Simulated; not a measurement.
# The cost of calculations on B8Si

B8Si has 9 atoms, and is taken here as neutral and with spin multiplicity 1. A run at the CCSD(T)/def2-TZVP level (285 basis functions) needed 6.5 min, on 4 threads of an Intel Xeon Platinum 8223CL, building on an earlier run. Every run below took under ten minutes.

Neighbour distances: B–Si 1.92 to 2.12 Å, B–B 1.53 to 1.87 Å. Single points, run with an electronic-structure code. Settings: no search from other starts. Each run used 4 threads of an Intel Xeon Platinum 8223CL.

| Method | Basis | Energy (hartree) | Correlation energy (hartree) | HOMO–LUMO gap (eV) | Dipole (D) | Wall time | Notes |
| --- | --- | --- | --- | --- | --- | --- | --- |
| LDA | def2-TZVP (285 functions) | −484.76585 | – | 0.86 | – | 1.9 s | started from an earlier run |
| PBE-D4 | def2-TZVP (285 functions) | −487.65920 | – | 0.92 | – | 3.0 s | started from an earlier run |
| r²SCAN-D4 | def2-TZVP (285 functions) | −487.94401 | – | 1.12 | 1.07 | 6.0 s | started from an earlier run; also forces |
| HF | STO-3G (49 functions) | −480.10297 | – | 7.99 | – | 0.30 s |  |
| HSE06-D4 | def2-TZVP (285 functions) | −487.68221 | – | 1.69 | – | 4.7 s | started from an earlier run |
| PBE0-D4 | def2-TZVP (285 functions) | −487.70163 | – | 2.41 | – | 5.5 s | started from an earlier run |
| ωB97X-V | def2-TZVP (285 functions) | −487.96668 | – | 6.14 | – | 12 s | started from an earlier run |
| RPA@PBE | def2-TZVP (285 functions) | −487.47658 | −1.42548 | – | – | 7.5 s | 13 frozen orbitals; started from an earlier run |
| CCSD(T) | def2-TZVP (285 functions) | −487.08076 | −0.95897 | – | – | 6.5 min | 13 frozen orbitals; started from an earlier run |

No ratio to PBE-D4/def2-TZVP is drawn for the higher levels, because of different settings or a start from an earlier run.

The CCSD(T)/def2-TZVP run was launched with `dft run in.yaml --threads 4 --pin off --events-out ev --progress --plain --max-ram 8704MiB`.

Each time is the wall time of a single run on a host shared with other jobs, which makes it rough. The program was a development build of December 2026, and later builds may differ in speed. Results belong to these settings; their convergence is not shown here.
